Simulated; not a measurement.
# The cost of calculations on HfO2

The system is a crystal of composition HfO2. A run at the G₀W₀@PBEsol level (12 atoms, 2×4×2 k mesh) needed 18 s, on one NVIDIA H100 GPU and 2 threads of an AMD EPYC 7R13 (Zen 3). Every run below took under five minutes.

Cell: 12 atoms, space group Pnma, edges of 5.556, 3.334 and 6.505 Å, angles of 90°, 10.04 Å³ per atom. Single points, computed with an electronic-structure code. Settings: no spin polarisation.

| Method | Basis | k mesh | Gap (eV) | Pressure (GPa) | Largest force (eV/Å) | Wall time | Hardware | Notes |
| --- | --- | --- | --- | --- | --- | --- | --- | --- |
| PBE | PAW, 420 eV | 2×4×2 | 3.45 | 3.3 | 0.063 | 2.4 s | 4 threads, AMD EPYC 7R43 (Zen 3) | also forces and stress |
| r²SCAN | PAW, 500 eV | 6×8×4 | 3.98 | −3.4 | 0.039 | 6.5 s | 1 × NVIDIA H100 + 2 threads, AMD EPYC 7R13 (Zen 3) | also forces, stress, bands on a path and fields on a grid |
| HSE06 | PAW, 420 eV | 4×6×4 | 4.98 | −4.0 | 0.103 | 2.8 min | 1 × NVIDIA H100 + 2 threads, AMD EPYC 7R13 (Zen 3) | also forces, stress and bands on a path |
| PBE0 | PAW, 420 eV | 4×6×4 | 5.74 | −3.9 | 0.095 | 2.2 min | 1 × NVIDIA H100 + 2 threads, AMD EPYC 7R13 (Zen 3) | also forces, stress and bands on a path |
| G₀W₀@PBEsol | PAW, 420 eV | 2×4×2 | 4.69 | – | – | 18 s | 1 × NVIDIA H100 + 2 threads, AMD EPYC 7R13 (Zen 3) | 233 empty bands; screening to 90 eV; contour deformation |

No ratio to PBE is drawn for the higher levels, since the runs differ in hardware and settings. The 4.69 eV of G₀W₀@PBEsol is a quasiparticle gap; its starting point has 3.35 eV.

The starting cell is the same as above. Relaxations of cell and atoms, computed with an electronic-structure code. Settings: a 5×8×4 k mesh; no spin polarisation. Hardware for each run: 4 threads of an Arm Neoverse V2.

| Method | Basis | Relaxed volume (Å³/atom) | Gap (eV) | Wall time | Notes |
| --- | --- | --- | --- | --- | --- |
| PBEsol | PAW, 420 eV | 9.79 | 3.29 | 87 s | also fields on a grid |
| r²SCAN | PAW, 500 eV | 9.91 | 3.98 | 1.7 min |  |

No ratio is drawn from the two times, since the runs differ in settings.

The r²SCAN (relaxation) run was launched with `dft run input.yaml --threads 4 --pin off --max-ram 11264MiB --backend cpu --events-out ev --progress --plain --runs-dir out`.

Times are wall-clock times, each measured once on a shared host, where other jobs can slow it. Other jobs may have used the GPU too. The program was a development build of December 2026, and later builds may differ in speed. Gaps are read on the k mesh, which can miss the band edges. The results hold for the settings shown, and need not be converged.
